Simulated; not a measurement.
# What HF and r²SCAN cost for CuSi3HF

CuSi3HF (SMILES F[Si]=[Si]=[Si+][CuH-]) has 6 atoms, and is taken here as neutral and with spin multiplicity 2. A run at the r²SCAN-D4/def2-SVP level (104 basis functions) needed 6.0 s, on 2 threads of an Intel Xeon Platinum 8375C (Ice Lake).

Neighbour distances: Cu–Si 2.26 Å, Si–Si 2.20 to 2.23 Å, Si–F 1.67 Å, Cu–H 1.57 Å. Single points, run with an electronic-structure code. Settings: unrestricted. Each one ran with 2 threads of an Intel Xeon Platinum 8375C (Ice Lake).
- r²SCAN-D4 (def2-SVP, 104 functions; no search from other starts): 6.0 s; energy −2608.62258 hartree
- HF (STO-3G, 51 functions): 46 s; energy −2575.78070 hartree

No cost ratio is given, since the runs differ in settings. ⟨S²⟩ of the unrestricted determinant reaches 3.16, against 0.75 for a pure spin state.

The r²SCAN-D4/def2-SVP run was launched with `dft run input.yaml --threads 2 --pin off --max-ram 4350MiB --events-out events.jsonl --progress --plain --runs-dir runs`.

Each time is the wall time of a single run on a host shared with other jobs, which makes it rough. The program was a development build of December 2026, and later builds may differ in speed. Unless noted, its times include a search for a lower state from other starts. Results belong to these settings; their convergence is not shown here.
